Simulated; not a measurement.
The cost of calculations on C2H5GaS

C2H5GaS (SMILES [CH3][Ga]1[CH2][S]1) has 9 atoms, and is taken here as neutral and with spin multiplicity 1. A run at the CCSD(T)/def2-TZVPP level (222 basis functions) took 3.4 min, on 2 threads of an Arm Neoverse V1. Every run below took under five minutes.

Neighbour distances: Ga–S 2.18 Å, Ga–C 1.93 to 1.94 Å, C–S 1.89 Å, C–H 1.09 Å. Single points, run with an electronic-structure code. Each run used 2 threads of an Arm Neoverse V1.

Method      Basis                       Energy (hartree)  Correlation energy (hartree)  HOMO–LUMO gap (eV)  Dipole (D)  Wall time  Notes
LDA         def2-TZVPP (222 functions)  −2397.16060       –                             3.59                –           2.2 s
BLYP-D4     def2-TZVPP (222 functions)  −2402.34292       –                             3.60                –           3.8 s
B97M-V      def2-TZVPP (222 functions)  −2401.83842       –                             3.99                –           18 s
r²SCAN-D4   def2-TZVPP (222 functions)  −2402.22220       –                             4.14                3.44        10 s       also forces
HSE06-D4    def2-TZVPP (222 functions)  −2401.81025       –                             4.75                –           6.5 s
PBE0-D4     def2-TZVPP (222 functions)  −2401.82330       –                             5.52                –           6.0 s
r²SCANh-D4  def2-TZVPP (222 functions)  −2402.20613       –                             4.80                –           11 s
PBE-QIDH    def2-TZVPP (222 functions)  −2401.38276       –                             –                   –           10 s       16 frozen orbitals
MP2         def2-QZVPP (423 functions)  −2400.54444       −1.03464                      –                   –           38 s       16 frozen orbitals
RPA@PBE     def2-TZVPP (222 functions)  −2400.61027       −1.21591                      –                   –           9.0 s      16 frozen orbitals
CCSD(T)     def2-TZVPP (222 functions)  −2400.26948       −0.81404                      –                   –           3.4 min    16 frozen orbitals

On like hardware and at like settings, PBE-QIDH/def2-TZVPP took about 4.5 times as long as LDA/def2-TZVPP, RPA@PBE/def2-TZVPP about 4.1 times and CCSD(T)/def2-TZVPP about 92 times. No ratio to LDA/def2-TZVPP is drawn for r²SCAN-D4/def2-TZVPP or MP2/def2-QZVPP, since the runs differ in settings.

The CCSD(T)/def2-TZVPP run was launched with:
    dft run in.yaml --threads 2 --pin off --events-out ev --progress --plain --max-ram 4352MiB

Times are wall-clock times, each measured once on a shared host, where other jobs can slow it. The times of the program are those of a development build of December 2026. Unless noted, its times include a search for a lower state from other starts. Results belong to these settings; their convergence is not shown here.
